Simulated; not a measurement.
# CH7GaMgSi: results and run times by method

CH7GaMgSi (SMILES [CH3][Ga+][MgH-][SiH3]) has 11 atoms, and is taken here as neutral and with spin multiplicity 1. A run at the r²SCAN-D4/def2-SVP level (117 basis functions) finished in 3.3 s, on 2 threads of an Arm Neoverse V1.

Neighbour distances include: Mg–Ga 2.98 Å, Ga–C 2.14 Å, Mg–Si 2.46 Å, Si–H 1.48 to 1.50 Å. Single points, computed with an electronic-structure code. Hardware for each run: 2 threads of an Arm Neoverse V1.
- r²SCAN-D4 (def2-SVP, 117 functions; no search from other starts): 3.3 s; energy −2456.14494 hartree
- HF (STO-3G, 48 functions): 0.97 s; energy −2424.95118 hartree

No ratio is drawn from the two times, since the runs differ in settings.

The r²SCAN-D4/def2-SVP run was launched with `dft run input.yaml --threads 2 --pin off --max-ram 4350MiB --events-out events.jsonl --progress --plain --runs-dir runs`.

Each time is the wall time of a single run on a host shared with other jobs, which makes it rough. The times of the program are those of a development build of December 2026. Unless noted, its times include a search for a lower state from other starts. Results belong to these settings; their convergence is not shown here.
